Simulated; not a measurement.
# C6H10O2: results and run times by method

C6H10O2 (SMILES C=C(OC)C(=C)OC) has 18 atoms, and is taken here as neutral and with spin multiplicity 1. A run at the CCSD(T)/def2-SVP level (162 basis functions) needed 2.3 min, on 2 threads of an Arm Neoverse V1. Every run below took under five minutes.

Neighbour distances: C–O 1.35 to 1.40 Å, C–C 1.34 to 1.48 Å, C–H 1.09 to 1.10 Å. Single points, run with an electronic-structure code. Hardware for each run: 2 threads of an Arm Neoverse V1.
- MP2 (def2-TZVPP, 388 functions; 8 frozen orbitals): 29 s; energy −384.30104 hartree, correlation energy −1.46151 hartree
- CCSD(T) (def2-SVP, 162 functions; 8 frozen orbitals): 2.3 min; energy −383.69314 hartree, correlation energy −1.29209 hartree

No cost ratio is given, since the runs differ in settings.

Another geometry was used too. Neighbour distances: C–O 1.36 to 1.41 Å, C–C 1.33 to 1.48 Å, C–H 1.07 to 1.10 Å. Single point, run with an electronic-structure code. Settings: def2-SVP (162 functions); no search from other starts. r²SCAN-D4 took 4.8 s on 2 threads of an Arm Neoverse V1. Result: energy −384.52665 hartree, HOMO–LUMO gap 4.44 eV.

The CCSD(T)/def2-SVP run was launched with `dft run input.yaml --threads 2 --pin off --max-ram 5220MiB --events-out events.jsonl --progress --plain --runs-dir runs`.

Each time is the wall time of a single run on a shared host, where other jobs can slow it. The times of the program are those of a development build of December 2026. Unless noted, its times include a search for a lower state from other starts. Results belong to these settings; their convergence is not shown here.
